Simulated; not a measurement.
Timings for C5H6N2: PBE, CCSD(T) and more

C5H6N2 has 13 atoms, and is taken here with a charge of +1 and with spin multiplicity 2. A run at the CCSD(T)/def2-TZVPP level (301 basis functions) needed 24 s, on one NVIDIA H100 GPU and 2 threads of an AMD EPYC 7R13 (Zen 3).

Neighbour distances: C–N 1.32 to 1.38 Å, C–C 1.38 to 1.40 Å, N–H 1.01 Å, C–H 1.08 to 1.09 Å. Single points, computed with an electronic-structure code. Settings: unrestricted. Hardware for each run: one NVIDIA H100 GPU and 2 threads of an AMD EPYC 7R13 (Zen 3).

Method     Basis                       Energy (hartree)  Correlation energy (hartree)  Wall time  Notes
PBE-D4     def2-TZVPP (301 functions)  −303.09411        –                             6.0 s
r²SCAN-D4  def2-TZVPP (301 functions)  −303.29035        –                             7.5 s
B3LYP-D4   def2-TZVPP (301 functions)  −303.47972        –                             9.5 s
PBE0-D4    def2-TZVPP (301 functions)  −303.10922        –                             7.5 s
ωB97M-V    def2-TZVPP (301 functions)  −303.33951        –                             9.5 s
B2PLYP     def2-TZVPP (301 functions)  −303.19983        –                             8.0 s      7 frozen orbitals
MP2        def2-QZVPP (579 functions)  −302.78213        −1.18586                      9.0 s      7 frozen orbitals
CCSD(T)    def2-TZVPP (301 functions)  −302.80732        −1.22377                      24 s       7 frozen orbitals

No ratio to PBE-D4/def2-TZVPP is drawn for the higher levels, because of different settings or searches for a lower state. ⟨S²⟩ of the unrestricted determinant reaches 1.13, against 0.75 for a pure spin state.

The CCSD(T)/def2-TZVPP run was launched with:
    dft run in.yaml --threads 2 --pin off --events-out ev --progress --plain --max-ram 32768MiB --backend cuda --devices 0, --max-vram 18GiB

Times are wall-clock times, each measured once on a shared host, where other jobs can slow it. Other jobs may have used the GPU too. The times of the program are those of a development build of December 2026. Unless noted, its times include a search for a lower state from other starts. The results hold for the settings shown, and need not be converged.
